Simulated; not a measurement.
# C2H8O2Sn: results and run times by method

C2H8O2Sn has 13 atoms, and is taken here as neutral and with spin multiplicity 1. A run at the r²SCAN-D4/def2-SVP level (122 basis functions) took 2.2 s, on 2 threads of an Arm Neoverse V2. Every run below took under ten seconds.

Neighbour distances include: C–O 1.39 to 1.41 Å, C–C 1.52 Å, Sn–H 1.83 to 1.87 Å, O–H 0.97 Å. No bond of normal length joins C2H6O2 and SnH2, which come within 2.43 Å. Single points, computed with an electronic-structure code. Hardware for each run: 2 threads of an Arm Neoverse V2.

| Method | Basis | Energy (hartree) | Wall time | Notes |
| --- | --- | --- | --- | --- |
| r²SCAN-D4 | def2-SVP (122 functions) | −445.51933 | 2.2 s | no search from other starts; core potential |
| HF | STO-3G (55 functions) | −6190.35737 | 0.42 s |  |

No ratio is drawn from the two times, since the runs differ in settings.

The r²SCAN-D4/def2-SVP run was launched with `dft run input.yaml --threads 2 --pin off --max-ram 4350MiB --events-out events.jsonl --progress --plain --runs-dir runs`.

Times are wall-clock times, each measured once on a host shared with other jobs, which makes it rough. The times of the program are those of a development build of December 2026. Unless noted, its times include a search for a lower state from other starts. The results hold for the settings shown, and need not be converged.
